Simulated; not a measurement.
# Cu6Se3 at 3 levels of theory: results, times and hardware

Cu6Se3 has 9 atoms, and is taken here as neutral and with spin multiplicity 1. A run at the PBE0-D4/def2-SVP level (282 basis functions) finished in 24 s, on 4 threads of an Intel Xeon Platinum 8488C (Sapphire Rapids), building on an earlier run.

Neighbour distances: Se–Se 2.47 Å, Cu–Se 2.32 to 2.36 Å, Cu–Cu 2.41 to 2.62 Å. Single points, computed with an electronic-structure code. Settings: def2-SVP (282 functions); no search from other starts; started from an earlier run. Each run used 4 threads of an Intel Xeon Platinum 8488C (Sapphire Rapids).

| Method | Energy (hartree) | HOMO–LUMO gap (eV) | Dipole (D) | Wall time | Notes |
| --- | --- | --- | --- | --- | --- |
| PBE-D4 | −17043.39624 | 1.68 | 4.39 | 8.5 s | also forces |
| r²SCAN-D4 | −17045.85782 | 1.85 | – | 16 s |  |
| PBE0-D4 | −17043.60664 | 3.46 | – | 24 s |  |

No ratio to PBE-D4 is drawn for r²SCAN-D4 or PBE0-D4, since the runs differ in settings.

The PBE0-D4 run was launched with `dft run in.yaml --threads 4 --pin off --events-out ev --progress --plain --max-ram 6963MiB`.

Times are wall-clock times, each measured once on a host shared with other jobs, which makes it rough. The times of the program are those of a development build of December 2026. The results hold for the settings shown, and need not be converged.
